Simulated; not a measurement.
# Timings for Zn2PHO5: PBE and r²SCAN

The system is a periodic cell of composition Zn2PHO5. A run at the r²SCAN level (18 atoms, 4×4×4 k mesh) finished in 1.8 min, on 1 thread of an Intel Xeon Platinum 8259CL (Cascade Lake).

Cell: 18 atoms, space group P-1, edges of 5.611, 5.758 and 6.586 Å, angles of 77.9°, 77.7° and 87.3°, 11.29 Å³ per atom. Single points with forces, stress, populations and field gradients, run with an electronic-structure code. Settings: a 4×4×4 k mesh; no spin polarisation. Hardware for each run: 1 thread of an Intel Xeon Platinum 8259CL (Cascade Lake).

| Method | Basis | Gap (eV) | Pressure (GPa) | Largest force (eV/Å) | Wall time |
| --- | --- | --- | --- | --- | --- |
| PBE | PAW, 420 eV | 3.24 | −0.1 | 0.198 | 70 s |
| r²SCAN | PAW, 500 eV | 3.79 | −6.0 | 0.493 | 1.8 min |

No cost ratio is given, since the runs differ in settings.

The r²SCAN run was launched with `dft run input.yaml --threads 1 --pin off --max-ram 2560MiB --backend cpu --events-out ev --progress --plain --runs-dir out`.

Each time is the wall time of a single run on a host shared with other jobs, which makes it rough. The times of the program are those of a development build of December 2026. Gaps are read on the k mesh, which can miss the band edges. Results belong to these settings; their convergence is not shown here.
